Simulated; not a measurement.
# Timings for WH2O: PBE, CCSDT(Q) and more

WH2O has 4 atoms, and is taken here as neutral and with spin multiplicity 7, which need not be its ground state. A run at the CCSDT(Q)/def2-TZVPP level (115 basis functions) needed 2.7 min, on one NVIDIA H100 GPU and 2 threads of an AMD EPYC 7R13 (Zen 3). Every run below took under five minutes.

Neighbour distances: W–O 2.15 Å, O–H 0.97 Å. Single points, run with an electronic-structure code. Settings: unrestricted; core potential.

| Method | Basis | Energy (hartree) | Correlation energy (hartree) | Dipole (D) | Wall time | Hardware | Notes |
| --- | --- | --- | --- | --- | --- | --- | --- |
| PBE | def2-TZVPP (115 functions) | −143.34339 | – | – | 10 s | 1 × NVIDIA H100 + 2 threads, AMD EPYC 7R13 (Zen 3) |  |
| revPBE | def2-TZVPP (115 functions) | −143.44066 | – | – | 11 s | 1 × NVIDIA H100 + 2 threads, AMD EPYC 7R13 (Zen 3) |  |
| r²SCAN | def2-SVP (56 functions) | −143.29156 | – | 6.58 | 11 s | 1 thread, AMD EPYC 7R13 (Zen 3) | also forces |
| HF | def2-TZVPP (115 functions) | −142.40299 | – | – | 2.6 s | 1 thread, AMD EPYC 7R13 (Zen 3) |  |
| B3LYP | def2-TZVPP (115 functions) | −143.40661 | – | – | 5.5 s | 1 × NVIDIA H100 + 2 threads, AMD EPYC 7R13 (Zen 3) |  |
| PBE0 | def2-SVP (56 functions) | −143.19763 | – | 6.59 | 2.6 s | 1 thread, AMD EPYC 7R13 (Zen 3) | also forces |
| ωB97M-V | def2-SVP (56 functions) | −143.15624 | – | 7.08 | 12 s | 1 thread, AMD EPYC 7R13 (Zen 3) | also forces |
| B2PLYP | def2-TZVPP (115 functions) | −143.13461 | – | – | 6.5 s | 1 × NVIDIA H100 + 2 threads, AMD EPYC 7R13 (Zen 3) | 5 frozen orbitals |
| RPA@PBE | def2-TZVPP (115 functions) | −142.96593 | −0.59268 | – | 19 s | 1 × NVIDIA H100 + 2 threads, AMD EPYC 7R13 (Zen 3) | 5 frozen orbitals |
| CCSD(T) | def2-TZVPP (115 functions) | −142.77154 | −0.36855 | – | 28 s | 1 × NVIDIA H100 + 2 threads, AMD EPYC 7R13 (Zen 3) | 5 frozen orbitals; also forces |
| CCSDT(Q) | def2-TZVPP (115 functions) | −142.77244 | −0.36945 | – | 2.7 min | 1 × NVIDIA H100 + 2 threads, AMD EPYC 7R13 (Zen 3) | 5 frozen orbitals |

No ratio to PBE/def2-TZVPP is drawn for the higher levels, because of different hardware or settings or searches for a lower state. CCSDT(Q)/def2-TZVPP lies 0.90 millihartree below CCSD(T)/def2-TZVPP. A busy host probably lengthened several of these runs.

The CCSDT(Q)/def2-TZVPP run was launched with `dft run in.yaml --threads 2 --pin off --events-out ev --progress --plain --max-ram 16896MiB --backend cuda --devices 0, --max-vram 18GiB`.

Each time is the wall time of a single run on a host shared with other jobs, which makes it rough. Other jobs may have used the GPU too. The program was a development build of December 2026, and later builds may differ in speed. Unless noted, its times include a search for a lower state from other starts. Results belong to these settings; their convergence is not shown here.
